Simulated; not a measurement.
How long does PBE0 take for Cd8Te9?

Cd8Te9 has 17 atoms, and is taken here with a charge of −1 and with spin multiplicity 2. A run at the PBE0-D4/def2-SVP level (482 basis functions) finished in 6.0 s, on one NVIDIA H100 GPU and 2 threads of an AMD EPYC 7R13 (Zen 3), building on an earlier run. Every run below took under ten seconds.

Neighbour distances: Te–Te 2.77 to 3.13 Å, Cd–Te 2.72 to 3.49 Å, Cd–Cd 2.81 to 3.38 Å. Single points, run with an electronic-structure code. Settings: def2-SVP (482 functions); unrestricted; no search from other starts; density fitting; core potential; started from an earlier run. Each one ran with one NVIDIA H100 GPU and 2 threads of an AMD EPYC 7R13 (Zen 3).

Method     Energy (hartree)  Wall time  Notes
BLYP-D4    −3753.98826       5.5 s
PBE-D4     −3754.71623       7.0 s      also forces
r²SCAN-D4  −3756.06326       7.5 s
PBE0-D4    −3754.75511       6.0 s

No ratio to PBE-D4 is drawn for r²SCAN-D4 or PBE0-D4, since the runs differ in settings.

The PBE0-D4 run was launched with:
    dft run in.yaml --threads 2 --pin off --events-out ev --progress --plain --max-ram 22528MiB --backend cuda --devices 0, --max-vram 18GiB

Times are wall-clock times, each measured once on a shared host, where other jobs can slow it. Other jobs may have used the GPU too. The program was a development build of December 2026, and later builds may differ in speed. Results belong to these settings; their convergence is not shown here.
